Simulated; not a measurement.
# Timings for C4H8SSeSi: r²SCAN, CCSD(T) and more

C4H8SSeSi (SMILES C[SiH2][Se]C(C)=C=S) has 15 atoms, and is taken here as neutral and with spin multiplicity 1. A run at the CCSD(T)/def2-SVP level (164 basis functions) finished in 55 s, on 4 threads of an Arm Neoverse V1. Every run below took under a minute.

Neighbour distances include: Si–Se 2.32 Å, C–Se 1.96 Å, C–S 1.57 Å, Si–C 1.88 Å. Single points, run with an electronic-structure code. Each one ran with 4 threads of an Arm Neoverse V1.

| Method | Basis | Energy (hartree) | Correlation energy (hartree) | Wall time | Notes |
| --- | --- | --- | --- | --- | --- |
| MP2 | def2-TZVPP (368 functions) | −3243.73027 | −1.23080 | 16 s | 23 frozen orbitals |
| CCSD(T) | def2-SVP (164 functions) | −3242.90164 | −1.11379 | 55 s | 23 frozen orbitals |

No cost ratio is given, since the runs differ in settings.

Another geometry was used too. Neighbour distances include: Si–Se 2.31 Å, C–Se 1.97 Å, C–S 1.56 Å, Si–C 1.90 Å. Single point, run with an electronic-structure code. Settings: def2-SVP (164 functions); no search from other starts. r²SCAN-D4 took 3.3 s on 4 threads of an Arm Neoverse V1. Result: energy −3245.69345 hartree.

The CCSD(T)/def2-SVP run was launched with `dft run input.yaml --threads 4 --pin off --max-ram 7830MiB --events-out events.jsonl --progress --plain --runs-dir runs`.

Times are wall-clock times, each measured once on a host shared with other jobs, which makes it rough. The program was a development build of December 2026, and later builds may differ in speed. Unless noted, its times include a search for a lower state from other starts. The results hold for the settings shown, and need not be converged.
